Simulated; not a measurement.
What PBE and HSE06 cost for LuP

The system is a crystal of composition LuP. A run at the HSE06 level (4 atoms, 6×6×4 k mesh) finished in 2.7 min, on 2 threads of an Arm Neoverse V2. Every run below took under ten minutes.

Cell: 4 atoms, space group P6_3/mmc, edges of 4.669, 4.669 and 5.465 Å, angles of 90°, 90° and 120°, 25.79 Å³ per atom. Single points with forces and stress, computed with an electronic-structure code. Settings: no spin polarisation.

Method  Basis        k mesh  Gap (eV)  Pressure (GPa)  Wall time  Hardware                                        Notes
PBE     PAW, 420 eV  6×6×6   none      0.6             6.4 s      2 threads, Arm Neoverse V2                      also bands on a path
r²SCAN  PAW, 500 eV  6×6×4   none      0.0             2.8 s      2 threads, Intel Xeon 6975P-C (Granite Rapids)
HSE06   PAW, 420 eV  6×6×4   none      1.1             2.7 min    2 threads, Arm Neoverse V2                      also bands on a path
PBE0    PAW, 420 eV  6×6×4   0.50      1.2             1.8 min    2 threads, Arm Neoverse V2                      also fields on a grid

No ratio to PBE is drawn for r²SCAN, HSE06 or PBE0, since the runs differ in hardware or settings.

The starting cell is the same as above. Relaxation of cell and atoms, computed with an electronic-structure code. Settings: plane waves to 420 eV with PAW; a 6×6×4 k mesh; no spin polarisation. HSE06 took 5.1 min on 2 threads of an Arm Neoverse V2. Result: relaxed volume 26.19 Å³/atom, no gap.

Starting cell: 4 atoms, space group P6_3/mmc, edges of 4.686, 4.686 and 5.475 Å, angles of 90°, 90° and 120°, 26.03 Å³ per atom. Relaxations of cell and atoms, computed with an electronic-structure code. Settings: a 6×6×4 k mesh; no spin polarisation. Hardware for each run: 2 threads of an Arm Neoverse V2.

Method  Basis        Relaxed volume (Å³/atom)  Gap (eV)  Wall time  Notes
PBEsol  PAW, 420 eV  25.05                     none      17 s
r²SCAN  PAW, 500 eV  25.79                     none      31 s       also fields on a grid

No cost ratio is given, since the runs differ in settings.

The HSE06 (single point) run was launched with:
    dft run input.yaml --threads 2 --pin off --max-ram 2211MiB --backend cpu --events-out ev --progress --plain --runs-dir out

Each time is the wall time of a single run on a host shared with other jobs, which makes it rough. The times of the program are those of a development build of December 2026. Gaps are read on the k mesh, which can miss the band edges. The results hold for the settings shown, and need not be converged.
